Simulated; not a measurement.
# How long does r²SCAN take for Nb5BGe3?

The system is a crystal of composition Nb5BGe3. A run at the r²SCAN level (18 atoms, 5×5×6 k mesh) took 2.2 min, on 1 thread of an Intel Xeon Platinum 8259CL (Cascade Lake). Every run below took under five minutes.

Cell: 18 atoms, space group P6_3/mcm, edges of 7.759, 7.759 and 5.359 Å, angles of 90°, 90° and 120°, 15.52 Å³ per atom. Single points with forces and stress, run with an electronic-structure code. Settings: no spin polarisation.

| Method | Basis | k mesh | Gap (eV) | Pressure (GPa) | Largest force (eV/Å) | Wall time | Hardware | Notes |
| --- | --- | --- | --- | --- | --- | --- | --- | --- |
| PBE | PAW, 420 eV | 3×3×4 | none | 0.1 | 0.169 | 21 s | 1 thread, Arm Neoverse V1 |  |
| r²SCAN | PAW, 500 eV | 5×5×6 | none | −2.0 | 0.079 | 2.2 min | 1 thread, Intel Xeon Platinum 8259CL (Cascade Lake) | also populations and field gradients |

No ratio is drawn from the two times, since the runs differ in hardware and settings.

The r²SCAN run was launched with `dft run input.yaml --threads 1 --pin off --max-ram 2560MiB --backend cpu --events-out ev --progress --plain --runs-dir out`.

Each time is the wall time of a single run on a shared host, where other jobs can slow it. The program was a development build of December 2026, and later builds may differ in speed. Results belong to these settings; their convergence is not shown here.
